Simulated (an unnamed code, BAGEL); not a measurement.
Timings for CH3BS2: HF and RPA@PBE0

CH3BS2 has 7 atoms, and is taken here with a charge of +1 and with spin multiplicity 2. A run at the RPA@PBE0/cc-pVQZ level (318 basis functions) needed 32 s in the unnamed code, on 2 threads of an Intel Xeon Platinum 8375C (Ice Lake).

Neighbour distances include: C–S 1.62 Å, B–S 1.77 Å, B–C 1.55 Å, S–H 1.34 Å. Single point, run with the unnamed code. Settings: cc-pVQZ (318 functions); unrestricted. RPA@PBE0 (12 frozen orbitals) took 32 s on 2 threads of an Intel Xeon Platinum 8375C (Ice Lake). Result: energy −860.07828 hartree, correlation energy −0.96757 hartree.

The geometry is the same as above. Single point, run with BAGEL 1.2.2. Settings: def2-SVP (79 functions); restricted open-shell; density fitting with qzvpp-jkfit. HF took 2.9 s on 1 thread of an Arm Neoverse V2. Result: energy −858.76662 hartree.

The RPA@PBE0/cc-pVQZ run was launched with:
    dft run input.yaml --threads 2 --pin off --max-ram 5400MiB --backend cpu --events-out ev --progress --plain --runs-dir out

Times are wall-clock times, each measured once on a host shared with other jobs, which makes it rough. The unnamed code was a development build of December 2026, and later builds may differ in speed. Unless noted, its times include a search for a lower state from other starts. The results hold for the settings shown, and need not be converged.
